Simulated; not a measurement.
# C22H15F9O6S4 at 3 levels of theory: results, times and hardware

C22H15F9O6S4 has 56 atoms, and is taken here with a charge of −1 and with spin multiplicity 2. A run at the HSE06-D4/def2-SVP level (665 basis functions) took 16 s, on one NVIDIA H100 GPU and 4 threads of an AMD EPYC 7R13 (Zen 3), building on an earlier run. Every run below took under a minute.

Neighbour distances include: S–O 1.47 to 1.50 Å, C–S 1.73 to 1.93 Å, C–F 1.33 to 1.35 Å, C–C 1.40 to 1.41 Å. No bond of normal length joins C4F9O6S3 and C18H15S, which come within 2.08 Å. Single points, run with an electronic-structure code. Settings: def2-SVP (665 functions); unrestricted; no search from other starts; density fitting. Hardware for each run: one NVIDIA H100 GPU and 4 threads of an AMD EPYC 7R13 (Zen 3).

| Method | Energy (hartree) | Wall time | Notes |
| --- | --- | --- | --- |
| PBE-D4 | −3784.80370 | 9.1 s | started from an earlier run |
| HSE06-D4 | −3784.77749 | 16 s | started from an earlier run |
| PBE0-D4 | −3784.90783 | 17 s |  |

No ratio to PBE-D4 is drawn for HSE06-D4 or PBE0-D4, because of different settings or a start from an earlier run. The highest filled level lies above zero in at least one run, where the extra charge is then held only by the finite basis.

The HSE06-D4 run was launched with `dft run in.yaml --threads 4 --pin off --events-out ev --progress --plain --max-ram 46080MiB --backend cuda --devices 0, --max-vram 37GiB`.

Each time is the wall time of a single run on a shared host, where other jobs can slow it. Other jobs may have used the GPU too. The program was a development build of December 2026, and later builds may differ in speed. The results hold for the settings shown, and need not be converged.
